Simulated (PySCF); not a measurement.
# C3H8B2F3N: results and run times by method

C3H8B2F3N (SMILES BNBCCC(F)(F)F) has 17 atoms, and is taken here as neutral and with spin multiplicity 1. An NMR calculation at the PBE0/pcSseg-1 level (193 basis functions) took 35 s in PySCF, on 1 thread of an Intel Xeon at 2.8 GHz.

Neighbour distances include: C–F 1.34 to 1.35 Å, B–N 1.41 Å, C–C 1.51 to 1.53 Å, B–C 1.59 Å. NMR calculation, computed with PySCF 2.14.0 (with in-house routines). Settings: pcSseg-1 (193 functions); density fitting. PBE0 took 35 s on 1 thread of an Intel Xeon at 2.8 GHz. Result: mean C shielding 123.9 ppm, mean H shielding 27.69 ppm, HOMO–LUMO gap 7.55 eV.

Another geometry was used too. Neighbour distances include: C–F 1.34 to 1.35 Å, B–N 1.38 to 1.45 Å, C–C 1.51 to 1.53 Å, B–C 1.60 Å. The geometry need not be a minimum. Single point, run with PySCF 2.14.0 (with in-house routines). Settings: pcSseg-1 (193 functions); density fitting. HF took 5.0 s on 1 thread of an Intel Xeon at 2.8 GHz. Result: energy −520.38464 hartree, HOMO–LUMO gap 13.01 eV, dipole 4.11 D.

Times are wall-clock times, each measured once on a shared host, where other jobs can slow it. Results belong to these settings; their convergence is not shown here.
